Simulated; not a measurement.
# How long does r²SCAN take for NiSe?

The system is a crystal of composition NiSe. A run at the r²SCAN+U level (2 atoms, 6×6×6 k mesh) took 95 s, on 2 threads of an Intel Xeon Platinum 8259CL (Cascade Lake). Every run below took under five minutes.

Cell: 2 atoms, space group P-6m2, edges of 3.555, 3.555 and 3.470 Å, angles of 90°, 90° and 120°, 18.99 Å³ per atom. Single points with forces and stress, run with an electronic-structure code. Settings: spin-polarised.
- PBE (plane waves to 420 eV with PAW; 9×9×8 mesh): 9.2 s on 2 threads of an Arm Neoverse V1; no gap, pressure −13.1 GPa, largest force 0.000 eV/Å, net moment 0.00 μB
- PBEsol+U (all-electron LAPW; 6×6×6 mesh; U = 6 eV on Ni): 2.7 min on 2 threads of an Arm Neoverse V2; no gap, pressure −8.5 GPa, largest force 0.056 eV/Å, net moment 0.76 μB
- r²SCAN+U (plane waves to 500 eV with PAW; 6×6×6 mesh; U = 6 eV on Ni): 95 s on 2 threads of an Intel Xeon Platinum 8259CL (Cascade Lake); no gap, pressure 0.2 GPa, largest force 0.741 eV/Å, net moment 1.97 μB

No ratio to PBE is drawn for r²SCAN+U, since the runs differ in hardware and settings.

The r²SCAN+U run was launched with `dft run input.yaml --threads 2 --pin off --max-ram 5632MiB --backend cpu --events-out ev --progress --plain --runs-dir out`.

Each time is the wall time of a single run on a shared host, where other jobs can slow it. The program was a development build of December 2026, and later builds may differ in speed. With spin, its times can include a search for a lower state. Some runs may not have reached the lowest state. The results hold for the settings shown, and need not be converged.
